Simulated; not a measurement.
# Mg5Se5: results and run times by method

Mg5Se5 has 10 atoms, and is taken here as neutral and with spin multiplicity 3, which need not be its ground state. A run at the PBE0-D4/def2-SVP level (250 basis functions) finished in 36 s, on 4 threads of an Arm Neoverse V2. Every run below took under five minutes.

Neighbour distances: Mg–Se 2.47 to 2.75 Å, Mg–Mg 2.99 to 3.18 Å. Single points, computed with an electronic-structure code. Settings: def2-SVP (250 functions); unrestricted; no search from other starts. Hardware for each run: 4 threads of an Arm Neoverse V2.
- PBE-D4 (started from an earlier run): 18 s; energy −13004.47378 hartree
- B97M-V (started from an earlier run): 73 s; energy −13004.44842 hartree
- PBE0-D4: 36 s; energy −13004.95053 hartree

No ratio to PBE-D4 is drawn for B97M-V or PBE0-D4, because of different settings or a start from an earlier run.

The PBE0-D4 run was launched with `dft run in.yaml --threads 4 --pin off --events-out ev --progress --plain --max-ram 6963MiB`.

Each time is the wall time of a single run on a shared host, where other jobs can slow it. The times of the program are those of a development build of December 2026. Results belong to these settings; their convergence is not shown here.
